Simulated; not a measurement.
What LDA and r²SCAN cost for ThGe3

The system is a crystal of composition ThGe3. A run at the r²SCAN level (4 atoms, 12×12×12 k mesh) needed 40 s, on 2 threads of an Arm Neoverse V1. Every run below took under a minute.

Cell: 4 atoms, space group I4/mmm, edges of 5.724 Å, angles of 136.5°, 136.5° and 63.3°, 21.96 Å³ per atom. Single points with forces, stress and populations, run with an electronic-structure code. Settings: a 12×12×12 k mesh; no spin polarisation. Each run used 2 threads of an Arm Neoverse V1.

Method  Basis        Gap (eV)  Pressure (GPa)  Wall time  Notes
LDA     PAW, 420 eV  none      −5.5            19 s
PBEsol  PAW, 420 eV  none      −3.8            19 s
r²SCAN  PAW, 500 eV  none      −0.8            40 s       also fields on a grid

No ratio to LDA is drawn for r²SCAN, since the runs differ in settings.

The r²SCAN run was launched with:
    dft run input.yaml --threads 2 --pin off --max-ram 3072MiB --backend cpu --events-out ev --progress --plain --runs-dir out

Each time is the wall time of a single run on a host shared with other jobs, which makes it rough. The times of the program are those of a development build of December 2026. The results hold for the settings shown, and need not be converged.
